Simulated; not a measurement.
# The cost of calculations on Sr6O7

Sr6O7 has 13 atoms, and is taken here with a charge of −1 and with spin multiplicity 2. A run at the PBE0-D4/def2-SVP level (236 basis functions) finished in 29 s, on 4 threads of an Arm Neoverse V2.

Neighbour distances: Sr–Sr 3.42 to 4.54 Å, Sr–O 2.17 to 2.61 Å, O–O 1.52 Å. Single points, computed with an electronic-structure code. Settings: def2-SVP (236 functions); unrestricted; no search from other starts; core potential. Hardware for each run: 4 threads of an Arm Neoverse V2.

| Method | Energy (hartree) | Wall time | Notes |
| --- | --- | --- | --- |
| PBE-D4 | −710.47584 | 22 s | started from an earlier run; also forces |
| r²SCAN-D4 | −710.81578 | 48 s | started from an earlier run |
| PBE0-D4 | −710.36255 | 29 s |  |

No ratio to PBE-D4 is drawn for r²SCAN-D4 or PBE0-D4, since the runs differ in settings. The highest filled level lies above zero in at least one run, where the extra charge is then held only by the finite basis.

The PBE0-D4 run was launched with `dft run in.yaml --threads 4 --pin off --events-out ev --progress --plain --max-ram 6963MiB`.

Times are wall-clock times, each measured once on a shared host, where other jobs can slow it. The program was a development build of December 2026, and later builds may differ in speed. The results hold for the settings shown, and need not be converged.
